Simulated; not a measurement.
# How long does HSE06 take for Si48C46?

The system is a supercell of composition Si48C46. A run at the HSE06 level (94 atoms, 1×1×1 shifted k mesh) finished in 87 s, on 8 threads of an Intel Xeon 6975P-C (Granite Rapids), building on an earlier run. Every run below took under five minutes.

Cell: 94 atoms, edges of 10.718, 10.718 and 10.129 Å, angles of 90°, 90° and 120°, 10.72 Å³ per atom. Single points with forces, computed with an electronic-structure code. Settings: no spin polarisation. Hardware for each run: 8 threads of an Intel Xeon 6975P-C (Granite Rapids).
- PBE (plane waves to 420 eV with PAW (an earlier set); 2×2×2 shifted mesh; started from an earlier run; also populations and analysis of states): 22 s; gap 0.77 eV, largest force 0.205 eV/Å
- r²SCAN (plane waves to 500 eV with PAW (an earlier set); 1×1×1 shifted mesh): 12 s; gap 0.97 eV, largest force 0.211 eV/Å
- HSE06 (plane waves to 420 eV with PAW (an earlier set); 1×1×1 shifted mesh; started from an earlier run; also populations and analysis of states): 87 s; gap 1.39 eV, largest force 0.255 eV/Å

No ratio to PBE is drawn for r²SCAN or HSE06, since the runs differ in settings.

The HSE06 run was launched with `dft run input.yaml --threads 8 --pin off --max-ram 19783MiB --backend cpu --events-out ev --progress --plain --runs-dir out`.

Times are wall-clock times, each measured once on a shared host, where other jobs can slow it. The program was a development build of December 2026, and later builds may differ in speed. Gaps lie between the cell's highest filled and lowest empty level on the k mesh. The results hold for the settings shown, and need not be converged.
